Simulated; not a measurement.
# What PBE0 and CCSD(T) cost for C3FO

C3FO (SMILES O=[C+]C#CF) has 5 atoms, and is taken here with a charge of +1 and with spin multiplicity 3, which need not be its ground state. A run at the CCSD(T)/def2-TZVPP level (155 basis functions) needed 2.1 min, on 2 threads of an Arm Neoverse V2. Every run below took under five minutes.

Neighbour distances: C–F 1.25 Å, C–O 1.14 Å, C–C 1.31 to 1.34 Å. Single points, run with an electronic-structure code. Settings: unrestricted. Each one ran with 2 threads of an Arm Neoverse V2.

| Method | Basis | Energy (hartree) | Correlation energy (hartree) | Wall time | Notes |
| --- | --- | --- | --- | --- | --- |
| PBE0 | def2-TZVPD (191 functions) | −288.65522 | – | 12 s | also forces |
| CCSD(T) | def2-TZVPP (155 functions) | −288.42745 | −0.88794 | 2.1 min | 5 frozen orbitals |

No cost ratio is given, since the runs differ in settings.

The CCSD(T)/def2-TZVPP run was launched with `dft run input.yaml --threads 2 --pin off --max-ram 4350MiB --events-out events.jsonl --progress --plain --runs-dir runs`.

Each time is the wall time of a single run on a shared host, where other jobs can slow it. The times of the program are those of a development build of December 2026. Unless noted, its times include a search for a lower state from other starts. Results belong to these settings; their convergence is not shown here.
